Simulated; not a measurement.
# How long does HSE06 take for B62SnN64?

The system is a supercell of composition B62SnN64. A run at the HSE06 level (127 atoms, 1×1×1 shifted k mesh) took 33 s, on one NVIDIA H100 GPU and 4 threads of an AMD EPYC 7R13 (Zen 3), building on an earlier run.

Cell: 127 atoms, edges of 9.953, 9.953 and 12.991 Å, angles of 90°, 90° and 120°, 8.78 Å³ per atom. Single points with forces, computed with an electronic-structure code. Settings: no spin polarisation. Hardware for each run: one NVIDIA H100 GPU and 4 threads of an AMD EPYC 7R13 (Zen 3).

| Method | Basis | k mesh | Gap (eV) | Largest force (eV/Å) | Wall time | Notes |
| --- | --- | --- | --- | --- | --- | --- |
| PBE | PAW (an earlier set), 420 eV | 2×2×2 shifted | 1.87 | 0.128 | 17 s | started from an earlier run; also populations and analysis of states |
| r²SCAN | PAW (an earlier set), 500 eV | 1×1×1 shifted | 2.14 | 0.414 | 5.6 s |  |
| HSE06 | PAW (an earlier set), 420 eV | 1×1×1 shifted | 2.90 | 0.577 | 33 s | started from an earlier run; also populations and analysis of states |

No ratio to PBE is drawn for r²SCAN or HSE06, since the runs differ in settings.

Each time is the wall time of a single run on a host shared with other jobs, which makes it rough. Other jobs may have used the GPU too. The times of the program are those of a development build of December 2026. Gaps lie between the cell's highest filled and lowest empty level on the k mesh. The 1×1×1 mesh is coarse, and a denser one would cost more. The results hold for the settings shown, and need not be converged.
